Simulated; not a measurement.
# Timings for C4H4Mo2O8: PBE, PBE0 and more

C4H4Mo2O8 has 18 atoms, and is taken here with a charge of +1 and with spin multiplicity 2. A run at the PBE0-D4/def2-SVP level (250 basis functions) finished in 34 s, on 4 threads of an Arm Neoverse V1. Every run below took under a minute.

Neighbour distances: Mo–Mo 2.10 Å, Mo–O 2.09 Å, C–O 1.28 Å, C–H 1.11 Å. Single points, computed with an electronic-structure code. Settings: def2-SVP (250 functions); unrestricted; no search from other starts; core potential. Each run used 4 threads of an Arm Neoverse V1.

| Method | Energy (hartree) | Wall time | Notes |
| --- | --- | --- | --- |
| BLYP-D4 | −892.45012 | 16 s | started from an earlier run |
| PBE-D4 | −891.86487 | 16 s | started from an earlier run |
| PBE0-D4 | −891.70988 | 34 s |  |

No ratio to PBE-D4 is drawn for PBE0-D4, since the runs differ in settings.

The PBE0-D4 run was launched with `dft run in.yaml --threads 4 --pin off --events-out ev --progress --plain --max-ram 6963MiB`.

Times are wall-clock times, each measured once on a shared host, where other jobs can slow it. The program was a development build of December 2026, and later builds may differ in speed. The results hold for the settings shown, and need not be converged.
